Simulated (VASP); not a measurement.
# MgY3 at 3 levels of theory: results, times and hardware

The system is a crystal of composition MgY3. A run at the r²SCAN-D3(BJ) level (4 atoms, 10×10×10 k mesh) needed 16 min in VASP, with 1 MPI rank on an AMD EPYC (Zen 5).

Cell: 4 atoms, space group Fm-3m, edges of 5.542 Å, angles of 60°, 30.08 Å³ per atom. Single points, computed with VASP 6.6.1. Settings: no spin polarisation. Each run used 1 MPI rank on an AMD EPYC (Zen 5).

| Method | Basis | k mesh | Gap (eV) | Pressure (GPa) | Wall time |
| --- | --- | --- | --- | --- | --- |
| LDA | PAW (Mg, Y_sv), 600 eV | 5×5×5 | none | −3.9 | 44 s |
| PBEsol | PAW (Mg, Y_sv), 600 eV | 6×6×6 | none | −1.9 | 79 s |
| r²SCAN-D3(BJ) | PAW (Mg, Y_sv), 660 eV | 10×10×10 | none | −0.4 | 16 min |

No ratio to LDA is drawn for r²SCAN-D3(BJ), since the runs differ in settings. The time of r²SCAN-D3(BJ) includes a first step with PBE, which took 2.9 min.

Each step of the r²SCAN-D3(BJ) run was launched with `mpirun -np 1 vasp_std > vasp.out`.

Each time is the wall time of a single run on a host shared with other jobs, which makes it rough. Results belong to these settings; their convergence is not shown here.
